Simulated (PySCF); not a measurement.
# How long does PBE0 take for C8H8S?

C8H8S (SMILES C=Cc1ccc(S)cc1) has 17 atoms, and is taken here as neutral and with spin multiplicity 1. An NMR calculation at the PBE0/pcSseg-1 level (200 basis functions) needed 44 s in PySCF, on 1 thread of an Arm Neoverse V1.

Neighbour distances: C–S 1.77 Å, C–C 1.33 to 1.46 Å, S–H 1.33 Å, C–H 1.08 Å. NMR calculations, run with PySCF 2.14.0 (with in-house routines). Settings: density fitting. Each run used 1 thread of an Arm Neoverse V1.

| Method | Basis | Mean C shielding (ppm) | Mean H shielding (ppm) | HOMO–LUMO gap (eV) | Wall time | Notes |
| --- | --- | --- | --- | --- | --- | --- |
| OLYP | STO-3G (57 functions) | 127.4 | 27.36 | 3.61 | 11 s |  |
| PBE0 | pcSseg-1 (200 functions) | 53.4 | 25.27 | 4.99 | 44 s | also field gradients, a triplet excitation and fields on a grid |

No cost ratio is given, since the runs differ in settings.

Each time is the wall time of a single run on a shared host, where other jobs can slow it. The results hold for the settings shown, and need not be converged.
